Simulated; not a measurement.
The cost of calculations on AlSiNH5Cl

AlSiNH5Cl (SMILES [SiH3][NH][AlH][Cl]) has 9 atoms, and is taken here as neutral and with spin multiplicity 3, which need not be its ground state. A run at the PBE0/def2-TZVPD level (214 basis functions) took 2.0 min, on 1 thread of an Arm Neoverse V2. Every run below took under five minutes.

Neighbour distances include: Al–Cl 2.11 Å, Si–N 1.74 Å, Al–N 1.78 Å, Si–H 1.49 to 1.50 Å. Single point, computed with an electronic-structure code. Settings: def2-TZVPD (214 functions); unrestricted. PBE0 took 2.0 min on 1 thread of an Arm Neoverse V2. Result: energy −1049.39843 hartree.

Another geometry was used too. Neighbour distances include: Al–Cl 2.02 Å, Si–N 1.75 Å, Al–N 1.80 Å, Si–H 1.46 to 1.47 Å. Single point, run with an electronic-structure code. Settings: def2-SVP (93 functions); unrestricted; no search from other starts. r²SCAN-D4 took 6.6 s on 1 thread of an Arm Neoverse V2. Result: energy −1049.32603 hartree.

The PBE0/def2-TZVPD run was launched with:
    dft run input.yaml --threads 1 --pin off --max-ram 2610MiB --events-out events.jsonl --progress --plain --runs-dir runs

Times are wall-clock times, each measured once on a host shared with other jobs, which makes it rough. The times of the program are those of a development build of December 2026. Unless noted, its times include a search for a lower state from other starts. The results hold for the settings shown, and need not be converged.
